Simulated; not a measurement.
# What LDA and CCSD(T) cost for C2H6Cl2GaN

C2H6Cl2GaN (SMILES C[N](C)[Ga]([Cl])[Cl]) has 12 atoms, and is taken here as neutral and with spin multiplicity 1. A run at the CCSD(T)/def2-TZVPP level (309 basis functions) needed 7.0 s, on one NVIDIA H100 GPU and 2 threads of an AMD EPYC 7R13 (Zen 3). Every run below took under ten seconds.

Neighbour distances: Ga–Cl 2.13 Å, Ga–N 1.80 Å, C–N 1.44 Å, C–H 1.09 to 1.10 Å. Single points, run with an electronic-structure code. Settings: def2-TZVPP (309 functions).

| Method | Energy (hartree) | Correlation energy (hartree) | HOMO–LUMO gap (eV) | Dipole (D) | Wall time | Hardware | Notes |
| --- | --- | --- | --- | --- | --- | --- | --- |
| LDA | −2972.83798 | – | 3.57 | – | 0.85 s | 4 threads, AMD EPYC 9R45 (Zen 5) |  |
| BLYP-D4 | −2980.05380 | – | 3.66 | – | 1.4 s | 4 threads, AMD EPYC 9R45 (Zen 5) |  |
| B97M-V | −2979.42009 | – | 4.24 | – | 4.5 s | 4 threads, AMD EPYC 9R45 (Zen 5) |  |
| r²SCAN-D4 | −2979.88854 | – | 4.23 | 2.71 | 2.6 s | 4 threads, AMD EPYC 9R45 (Zen 5) | also forces |
| CAM-B3LYP-D4 | −2980.12158 | – | 8.29 | – | 2.8 s | 4 threads, AMD EPYC 9R45 (Zen 5) |  |
| HSE06-D4 | −2979.30481 | – | 5.15 | – | 2.6 s | 4 threads, AMD EPYC 9R45 (Zen 5) |  |
| PBE0-D4 | −2979.32885 | – | 5.92 | – | 2.3 s | 4 threads, AMD EPYC 9R45 (Zen 5) |  |
| PBE-QIDH | −2978.80253 | – | – | – | 3.9 s | 4 threads, AMD EPYC 9R45 (Zen 5) | 22 frozen orbitals |
| MP2 | −2977.29321 | −1.15768 | – | – | 2.7 s | 4 threads, AMD EPYC 9R45 (Zen 5) | 22 frozen orbitals |
| RPA@PBE | −2977.91617 | −1.86665 | – | – | 3.6 s | 4 threads, AMD EPYC 9R45 (Zen 5) | 22 frozen orbitals |
| CCSD(T) | −2977.39507 | −1.25953 | – | – | 7.0 s | 1 × NVIDIA H100 + 2 threads, AMD EPYC 7R13 (Zen 3) | 22 frozen orbitals |

On like hardware and at like settings, PBE-QIDH took about 2.9 times as long as BLYP-D4, MP2 about 2.0 times and RPA@PBE about 2.6 times. No ratio to BLYP-D4 is drawn for r²SCAN-D4 or CCSD(T), since the runs differ in hardware or settings. MP2 gives 92 % of the correlation energy of CCSD(T).

The CCSD(T) run was launched with `dft run in.yaml --threads 2 --pin off --events-out ev --progress --plain --max-ram 32768MiB --backend cuda --devices 0, --max-vram 18GiB`.

Each time is the wall time of a single run on a shared host, where other jobs can slow it. Other jobs may have used the GPU too. The times of the program are those of a development build of December 2026. Unless noted, its times include a search for a lower state from other starts. Results belong to these settings; their convergence is not shown here.
